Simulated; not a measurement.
# Timings for Si2: PBE, CCSDT(Q) and more

Si2 has 2 atoms, and is taken here with a charge of +1 and with spin multiplicity 6, which need not be its ground state. A run at the CCSDT(Q)/cc-pVTZ level (68 basis functions) needed 27 s, on 1 thread of an Arm Neoverse V1. Every run below took under five minutes.

Neighbour distances: Si–Si 2.27 Å. Single points, run with an electronic-structure code.

| Method | Basis | Energy (hartree) | Correlation energy (hartree) | Wall time | Hardware | Notes |
| --- | --- | --- | --- | --- | --- | --- |
| PBE | cc-pVTZ (68 functions) | −578.12098 | – | 1.4 s | 1 thread, Arm Neoverse V1 | unrestricted |
| r²SCAN | cc-pVTZ (68 functions) | −578.37204 | – | 4.2 s | 1 thread, Arm Neoverse V1 | unrestricted |
| HF | cc-pVTZ (68 functions) | −577.40283 | – | 1.1 s | 1 thread, Arm Neoverse V1 | unrestricted |
| B3LYP | cc-pVTZ (68 functions) | −578.43764 | – | 1.8 s | 1 thread, Arm Neoverse V1 | unrestricted |
| PBE0 | cc-pVTZ (68 functions) | −578.17441 | – | 1.8 s | 1 thread, Arm Neoverse V1 | unrestricted |
| ωB97M-V | cc-pVTZ (68 functions) | −578.36311 | – | 6.0 s | 1 thread, Arm Neoverse V1 | unrestricted |
| B2PLYP | cc-pVTZ (68 functions) | −578.16923 | – | 2.4 s | 1 thread, Arm Neoverse V1 | 10 frozen orbitals; unrestricted |
| RPA@PBE | cc-pVTZ (68 functions) | −577.62196 | −0.23903 | 2.1 s | 1 thread, Arm Neoverse V1 | 10 frozen orbitals; unrestricted |
| CCSD(T) | cc-pVTZ (68 functions) | −577.52332 | −0.12046 | 2.7 s | 1 thread, Arm Neoverse V1 | 10 frozen orbitals; unrestricted |
| CCSD(T) | def2-QZVPP (140 functions) | −577.53671 | −0.12675 | 11 s | 4 threads, Arm Neoverse N1 | 10 frozen orbitals; unrestricted |
| CCSDT(Q) | cc-pVTZ (68 functions) | −577.52527 | −0.12242 | 27 s | 1 thread, Arm Neoverse V1 | 10 frozen orbitals; unrestricted |
| CCSDTQ | aug-cc-pVDZ (54 functions) | −577.49157 | −0.10416 | 16 s | 1 × NVIDIA H100 + 2 threads, AMD EPYC 7R13 (Zen 3) | 10 frozen orbitals; unrestricted |
| full CI | cc-pVDZ (36 functions) | −577.48698 | – | 76 s | 1 thread, Arm Neoverse V1 | 10 frozen orbitals; restricted open-shell |

No ratio to PBE/cc-pVTZ is drawn for the higher levels, because of different hardware or settings or searches for a lower state. CCSDT(Q)/cc-pVTZ lies 1.95 millihartree below CCSD(T)/cc-pVTZ.

The CCSDT(Q)/cc-pVTZ run was launched with `dft run in.yaml --threads 1 --pin off --events-out ev --progress --plain --max-ram 2393MiB`.

Times are wall-clock times, each measured once on a shared host, where other jobs can slow it. Other jobs may have used the GPU too. The program was a development build of December 2026, and later builds may differ in speed. Unless noted, its times include a search for a lower state from other starts. The results hold for the settings shown, and need not be converged.
